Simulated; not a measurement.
The cost of calculations on C2H7AlSn

C2H7AlSn (SMILES C=[C]([AlH2])[SnH3]) has 11 atoms, and is taken here as neutral and with spin multiplicity 1. A run at the CCSD(T)/def2-TZVPP level (252 basis functions) took 84 s, on 4 threads of an Intel Xeon Platinum 8488C (Sapphire Rapids). Every run below took under five minutes.

Neighbour distances include: Sn–C 2.14 Å, Al–C 1.94 Å, C–C 1.34 Å, Sn–H 1.71 Å. Single points, run with an electronic-structure code. Settings: core potential. Each one ran with 4 threads of an Intel Xeon Platinum 8488C (Sapphire Rapids).

Method     Basis                       Energy (hartree)  Correlation energy (hartree)  HOMO–LUMO gap (eV)  Dipole (D)  Wall time  Notes
PBE-D4     def2-TZVPP (252 functions)  −536.86002        –                             3.58                0.83        1.9 s      also forces
r²SCAN-D4  def2-TZVPP (252 functions)  −537.11640        –                             4.01                0.85        3.1 s      also forces
PBE0-D4    def2-TZVPP (252 functions)  −536.90780        –                             5.54                –           2.2 s
ωB97M-V    def2-TZVPP (252 functions)  −536.99669        –                             9.36                0.78        7.5 s      also forces
ωB97X-V    def2-TZVPP (252 functions)  −537.03571        –                             9.74                –           5.5 s
B2PLYP     def2-TZVPP (252 functions)  −536.70999        –                             –                   –           4.3 s      11 frozen orbitals
MP2        def2-QZVPP (476 functions)  −536.04350        −0.98055                      –                   –           16 s       11 frozen orbitals
CCSD(T)    def2-TZVPP (252 functions)  −535.86156        −0.81114                      –                   –           84 s       11 frozen orbitals

At the same numerical settings on the same kind of machine, r²SCAN-D4/def2-TZVPP took about 1.6 times as long as PBE-D4/def2-TZVPP, and ωB97M-V/def2-TZVPP about 3.9 times. No ratio to PBE-D4/def2-TZVPP is drawn for the other higher levels, since the runs differ in settings.

The CCSD(T)/def2-TZVPP run was launched with:
    dft run in.yaml --threads 4 --pin off --events-out ev --progress --plain --max-ram 10444MiB

Times are wall-clock times, each measured once on a shared host, where other jobs can slow it. The times of the program are those of a development build of December 2026. Unless noted, its times include a search for a lower state from other starts. The results hold for the settings shown, and need not be converged.
